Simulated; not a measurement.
# How long does CCSD(T) take for CH2AlO?

CH2AlO has 5 atoms, and is taken here with a charge of +1 and with spin multiplicity 1. A run at the CCSD(T)/def2-TZVPP level (132 basis functions) finished in 6.5 s, on 2 threads of an Arm Neoverse V1. Every run below took under ten seconds.

Neighbour distances: Al–C 2.20 Å, C–O 1.11 Å, Al–H 1.55 Å. Single points, computed with an electronic-structure code. Settings: def2-TZVPP (132 functions). Each one ran with 2 threads of an Arm Neoverse V1.
- PBE-D4: 0.95 s; energy −356.43508 hartree
- r²SCAN-D4: 2.1 s; energy −356.61000 hartree
- B3LYP-D4: 1.2 s; energy −356.73106 hartree
- PBE0-D4: 1.1 s; energy −356.45559 hartree, HOMO–LUMO gap 6.41 eV
- ωB97M-V: 3.9 s; energy −356.65544 hartree
- CCSD(T) (7 frozen orbitals): 6.5 s; energy −356.06146 hartree, correlation energy −0.46035 hartree

On like hardware and at like settings, ωB97M-V took about 1.8 times as long as r²SCAN-D4, and CCSD(T) about 3.1 times.

The CCSD(T) run was launched with `dft run in.yaml --threads 2 --pin off --events-out ev --progress --plain --max-ram 4352MiB`.

Each time is the wall time of a single run on a shared host, where other jobs can slow it. The times of the program are those of a development build of December 2026. Unless noted, its times include a search for a lower state from other starts. The results hold for the settings shown, and need not be converged.
